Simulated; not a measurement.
# CH6NSi at 12 levels of theory: results, times and hardware

CH6NSi has 9 atoms, and is taken here as neutral and with spin multiplicity 2. A run at the CCSD(T)/def2-TZVPP level (188 basis functions) finished in 2.6 min, on 4 threads of an AMD EPYC. Every run below took under five minutes.

Neighbour distances include: Si–C 1.91 Å, C–N 1.41 Å, Si–H 1.48 to 1.49 Å, N–H 1.02 Å. Single points, computed with an electronic-structure code. Settings: unrestricted. Each run used 4 threads of an AMD EPYC.

| Method | Basis | Energy (hartree) | Correlation energy (hartree) | Wall time | Notes |
| --- | --- | --- | --- | --- | --- |
| LDA | def2-TZVPP (188 functions) | −383.90502 | – | 2.6 s |  |
| PBE-D4 | def2-TZVPP (188 functions) | −385.65747 | – | 4.5 s |  |
| B97M-V | def2-TZVPP (188 functions) | −385.84853 | – | 14 s |  |
| r²SCAN-D4 | def2-TZVPP (188 functions) | −385.85116 | – | 8.0 s |  |
| HF | STO-3G (25 functions) | −380.19579 | – | 0.30 s |  |
| B3LYP-D4 | def2-TZVPP (188 functions) | −385.97084 | – | 7.0 s |  |
| PBE0-D4 | def2-TZVPP (188 functions) | −385.69821 | – | 7.0 s |  |
| ωB97M-V | def2-TZVPP (188 functions) | −385.85421 | – | 16 s |  |
| PBE-QIDH | def2-TZVPP (188 functions) | −385.59220 | – | 9.6 s | 7 frozen orbitals |
| MP2 | def2-QZVPP (364 functions) | −385.26640 | −0.51363 | 26 s | 7 frozen orbitals |
| RPA@PBE | def2-TZVPP (188 functions) | −385.56784 | −0.87342 | 10 s | 7 frozen orbitals |
| CCSD(T) | def2-TZVPP (188 functions) | −385.28603 | −0.54706 | 2.6 min | 7 frozen orbitals |

No ratio to PBE-D4/def2-TZVPP is drawn for the higher levels, because of different settings or searches for a lower state.

The CCSD(T)/def2-TZVPP run was launched with `dft run in.yaml --threads 4 --pin off --events-out ev --progress --plain --max-ram 9574MiB`.

Each time is the wall time of a single run on a host shared with other jobs, which makes it rough. The program was a development build of December 2026, and later builds may differ in speed. Unless noted, its times include a search for a lower state from other starts. Results belong to these settings; their convergence is not shown here.
